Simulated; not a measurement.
# Timings for Hf31GeO64: PBE and r²SCAN

The system is a supercell of composition Hf31GeO64 with a charge of +1 per cell. A run at the r²SCAN level (96 atoms, 1×1×1 k mesh) finished in 6.4 s, on one NVIDIA H100 GPU and 4 threads of an AMD EPYC 7R13 (Zen 3). Every run below took under a minute.

Cell: 96 atoms, edges of 10.589, 11.438 and 10.203 Å, angles of 90°, 90° and 62.4°, 11.41 Å³ per atom. Single points with forces, computed with an electronic-structure code. Settings: spin-polarised; total moment held. Each one ran with one NVIDIA H100 GPU and 4 threads of an AMD EPYC 7R13 (Zen 3).

| Method | Basis | k mesh | Gap (eV) | Largest force (eV/Å) | Net moment (μB) | Wall time | Notes |
| --- | --- | --- | --- | --- | --- | --- | --- |
| PBE | PAW (an earlier set), 420 eV | 2×2×2 shifted | 0.01 | 0.087 | 1.00 | 45 s | started from an earlier run; also populations, field gradients and analysis of states |
| r²SCAN | PAW (an earlier set), 500 eV | 1×1×1 | 0.07 | 0.287 | 1.00 | 6.4 s |  |

No ratio is drawn from the two times, since the runs differ in settings.

Each time is the wall time of a single run on a host shared with other jobs, which makes it rough. Other jobs may have used the GPU too. The program was a development build of December 2026, and later builds may differ in speed. With spin, its times can include a search for a lower state. Gaps lie between the cell's highest filled and lowest empty level on the k mesh. The results hold for the settings shown, and need not be converged.
